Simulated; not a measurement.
# The cost of calculations on Mg3O3

Mg3O3 has 6 atoms, and is taken here as neutral and with spin multiplicity 1. A run at the PBE0-D4/def2-TZVP level (189 basis functions) took 3.5 s, on 4 threads of an Arm Neoverse V2. Every run below took under ten seconds.

Neighbour distances: Mg–Mg 2.55 Å, Mg–O 1.87 to 1.96 Å, O–O 1.59 Å. Single points, computed with an electronic-structure code. Settings: def2-TZVP (189 functions); no search from other starts. Each one ran with 4 threads of an Arm Neoverse V2.
- PBE-D4 (started from an earlier run): 1.8 s; energy −825.47213 hartree, HOMO–LUMO gap 0.73 eV
- B97M-V (started from an earlier run): 7.0 s; energy −825.85973 hartree, HOMO–LUMO gap 0.72 eV
- PBE0-D4: 3.5 s; energy −825.49676 hartree, HOMO–LUMO gap 1.62 eV

No ratio to PBE-D4 is drawn for B97M-V or PBE0-D4, because of different settings or a start from an earlier run.

The PBE0-D4 run was launched with `dft run in.yaml --threads 4 --pin off --events-out ev --progress --plain --max-ram 4787MiB`.

Each time is the wall time of a single run on a shared host, where other jobs can slow it. The times of the program are those of a development build of December 2026. The results hold for the settings shown, and need not be converged.
